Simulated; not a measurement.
How long does HSE06 take for NiTeO?

The system is a slab of composition NiTeO. A run at the HSE06 level (3 atoms, 6×6×1 k mesh) needed 4.0 min, on 4 threads of an Arm Neoverse V2. Every run below took under five minutes.

Cell: 3 atoms, edges of 3.111, 3.111 and 31.727 Å, angles of 90°, 90° and 120°. Single points with forces and stress, run with an electronic-structure code. Settings: no spin polarisation. Each one ran with 4 threads of an Arm Neoverse V2.

Method  Basis        k mesh   Gap (eV)  Largest force (eV/Å)  Wall time  Notes
PBE     PAW, 420 eV  12×12×1  none      0.050                 6.2 s      also bands on a path
r²SCAN  PAW, 500 eV  12×12×1  none      0.003                 11 s       also bands on a path
HSE06   PAW, 420 eV  6×6×1    none      0.488                 4.0 min

No ratio to PBE is drawn for r²SCAN or HSE06, since the runs differ in settings.

Another structure of this composition, at the start: 3 atoms, edges of 3.137, 3.137 and 29.592 Å, angles of 90°, 90° and 120°. Relaxation of the atoms and part of the cell, run with an electronic-structure code. Further output: fields on a grid. Settings: plane waves to 500 eV with PAW; a 12×12×1 k mesh; no spin polarisation. r²SCAN took 49 s on 4 threads of an Arm Neoverse V2. Result: no gap.

The HSE06 run was launched with:
    dft run input.yaml --threads 4 --pin off --max-ram 5529MiB --backend cpu --events-out ev --progress --plain --runs-dir out

Each time is the wall time of a single run on a shared host, where other jobs can slow it. The program was a development build of December 2026, and later builds may differ in speed. Results belong to these settings; their convergence is not shown here.
